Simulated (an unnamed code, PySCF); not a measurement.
# C4H11OP at 4 levels of theory: results, times and hardware

C4H11OP (SMILES CCP(C)(C)=O) has 17 atoms, and is taken here as neutral and with spin multiplicity 1. A run at the CCSD(T)/def2-SVP level (143 basis functions) took 25 s in the unnamed code, on 4 threads of an Arm Neoverse V1.

Neighbour distances: P–O 1.52 Å, C–P 1.84 to 1.85 Å, C–C 1.53 Å, C–H 1.11 Å. Single points, run with the unnamed code. Each run used 4 threads of an Arm Neoverse V1.

| Method | Basis | Energy (hartree) | Correlation energy (hartree) | Wall time | Notes |
| --- | --- | --- | --- | --- | --- |
| MP2 | def2-TZVPP (351 functions) | −574.74197 | −1.10953 | 8.4 s | 10 frozen orbitals |
| CCSD(T) | def2-SVP (143 functions) | −574.21506 | −0.99110 | 25 s | 10 frozen orbitals |

No cost ratio is given, since the runs differ in settings.

Another geometry was used too. Neighbour distances: P–O 1.47 Å, C–P 1.83 to 1.84 Å, C–C 1.52 Å, C–H 1.09 Å. NMR calculation with field gradients, run with PySCF 2.14.0 (with in-house routines). Settings: pcSseg-1 (164 functions); density fitting; PBE0. Result: mean C shielding 168.2 ppm, mean H shielding 30.46 ppm, HOMO–LUMO gap 8.38 eV.

Another geometry was used too. Neighbour distances: P–O 1.47 Å, C–P 1.83 to 1.84 Å, C–C 1.52 Å, C–H 1.08 to 1.09 Å. Single point, run with the unnamed code. Settings: def2-SVP (143 functions); no search from other starts. r²SCAN-D4 took 1.9 s on 4 threads of an Arm Neoverse V1. Result: energy −575.21414 hartree.

The CCSD(T)/def2-SVP run was launched with `dft run input.yaml --threads 4 --pin off --max-ram 7830MiB --events-out events.jsonl --progress --plain --runs-dir runs`.

Times are wall-clock times, each measured once on a host shared with other jobs, which makes it rough. The times of the unnamed code are those of a development build of December 2026. Unless noted, its times include a search for a lower state from other starts. The results hold for the settings shown, and need not be converged.
